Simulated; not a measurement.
# W32O: results and run times by method

The system is a supercell of composition W32O. A run at the r²SCAN level (33 atoms, 2×2×2 k mesh) needed 14 s, on 8 threads of an AMD EPYC 7R43 (Zen 3). Every run below took under a minute.

Cell: 33 atoms, edges of 9.006 Å, angles of 60°, 15.65 Å³ per atom. Single points with forces, run with an electronic-structure code. Settings: no spin polarisation. Each run used 8 threads of an AMD EPYC 7R43 (Zen 3).
- PBE (plane waves to 420 eV with PAW (an earlier set); 4×4×4 mesh): 39 s; no gap, largest force 0.213 eV/Å
- PBEsol (plane waves to 420 eV with PAW (an earlier set); 2×2×2 mesh): 7.5 s; no gap, largest force 0.080 eV/Å
- r²SCAN (plane waves to 500 eV with PAW (an earlier set); 2×2×2 mesh): 14 s; no gap, largest force 0.188 eV/Å

No ratio to PBE is drawn for r²SCAN, since the runs differ in settings.

The r²SCAN run was launched with `dft run input.yaml --threads 8 --pin off --max-ram 18841MiB --backend cpu --events-out ev --progress --plain --runs-dir out`.

Each time is the wall time of a single run on a shared host, where other jobs can slow it. The times of the program are those of a development build of December 2026. The results hold for the settings shown, and need not be converged.
